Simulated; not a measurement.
# What PBE and HSE06 cost for W18Se35Cl

The system is a supercell of composition W18Se35Cl. A run at the HSE06 level (54 atoms, 1×1×1 shifted k mesh) needed 2.6 min, on one NVIDIA H100 GPU and 2 threads of an AMD EPYC 7R13 (Zen 3), building on an earlier run.

Cell: 54 atoms, edges of 9.750, 9.750 and 12.826 Å, angles of 90°, 90° and 120°, 19.55 Å³ per atom. Single points with forces, run with an electronic-structure code. Settings: a 1×1×1 shifted k mesh; spin-polarised; total moment held. Each one ran with one NVIDIA H100 GPU and 2 threads of an AMD EPYC 7R13 (Zen 3).

| Method | Basis | Gap (eV) | Largest force (eV/Å) | Net moment (μB) | Wall time | Notes |
| --- | --- | --- | --- | --- | --- | --- |
| PBE | PAW (an earlier set), 550 eV | 0.07 | 0.017 | 1.00 | 6.3 s |  |
| r²SCAN | PAW (an earlier set), 500 eV | 0.12 | 0.392 | 1.00 | 19 s |  |
| HSE06 | PAW (an earlier set), 420 eV | – | 0.575 | – | 2.6 min | started from an earlier run; also populations, field gradients and analysis of states |

No ratio to PBE is drawn for r²SCAN or HSE06, since the runs differ in settings. At one k point in this cell, the results of HSE06 may be off.

Times are wall-clock times, each measured once on a host shared with other jobs, which makes it rough. Other jobs may have used the GPU too. The times of the program are those of a development build of December 2026. With spin, its times can include a search for a lower state. Gaps lie between the cell's highest filled and lowest empty level on the k mesh. The 1×1×1 mesh is coarse, and a denser one would cost more. Results belong to these settings; their convergence is not shown here.
